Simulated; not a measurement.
NaI2: results and run times by method

NaI2 has 3 atoms, and is taken here with a charge of +1 and with spin multiplicity 1. A run at the CCSD(T)/def2-TZVPP level (132 basis functions) finished in 25 s, on 4 threads of an Arm Neoverse V1, building on an earlier run.

Neighbour distances: I–I 3.38 Å, Na–I 2.89 Å. Single points, computed with an electronic-structure code. Settings: no search from other starts; core potential; started from an earlier run. Hardware for each run: 4 threads of an Arm Neoverse V1.

Method     Basis                       Energy (hartree)  Correlation energy (hartree)  HOMO–LUMO gap (eV)  Wall time  Notes
PBE-D4     def2-TZVP (132 functions)   −757.36271        –                             0.30                1.1 s
r²SCAN-D4  def2-TZVP (132 functions)   −757.69774        –                             0.49                2.4 s
PBE0-D4    def2-TZVP (132 functions)   −757.41832        –                             2.08                1.5 s
CCSD(T)    def2-TZVPP (132 functions)  −756.10826        −1.13858                      –                   25 s       9 frozen orbitals

No ratio to PBE-D4/def2-TZVP is drawn for r²SCAN-D4/def2-TZVP, PBE0-D4/def2-TZVP or CCSD(T)/def2-TZVPP, because of different settings or a start from an earlier run.

The CCSD(T)/def2-TZVPP run was launched with:
    dft run in.yaml --threads 4 --pin off --events-out ev --progress --plain --max-ram 3916MiB

Each time is the wall time of a single run on a shared host, where other jobs can slow it. The times of the program are those of a development build of December 2026. The results hold for the settings shown, and need not be converged.
